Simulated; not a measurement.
# AuZnBr3 at 2 levels of theory: results, times and hardware

The system is a periodic cell of composition AuZnBr3. A relaxation of cell and atoms at the r²SCAN+rVV10 level (10 atoms, 4×4×4 k mesh) took 2.0 min, on 4 threads of an Arm Neoverse V2. Every run below took under five minutes.

Starting cell: 10 atoms, edges of 7.764 Å, angles of 52.4°, 27.18 Å³ per atom. Relaxation of cell and atoms, run with an electronic-structure code. Further output: fields on a grid. Settings: plane waves to 500 eV with PAW; a 4×4×4 k mesh; no spin polarisation. r²SCAN+rVV10 took 2.0 min on 4 threads of an Arm Neoverse V2. Result: relaxed volume 27.57 Å³/atom, gap 0.13 eV.

Starting cell: 10 atoms, space group R3c, edges of 7.545 Å, angles of 58.7°, 29.49 Å³ per atom. Relaxation of cell and atoms, run with an electronic-structure code. Further output: fields on a grid. Settings: plane waves to 420 eV with PAW; a 4×4×4 k mesh; no spin polarisation. PBEsol took 81 s on 4 threads of an Arm Neoverse V2. Result: relaxed volume 27.18 Å³/atom, no gap.

The r²SCAN+rVV10 run was launched with `dft run input.yaml --threads 4 --pin off --max-ram 4608MiB --backend cpu --events-out ev --progress --plain --runs-dir out`.

Each time is the wall time of a single run on a host shared with other jobs, which makes it rough. The times of the program are those of a development build of December 2026. Gaps are read on the k mesh, which can miss the band edges. Results belong to these settings; their convergence is not shown here.
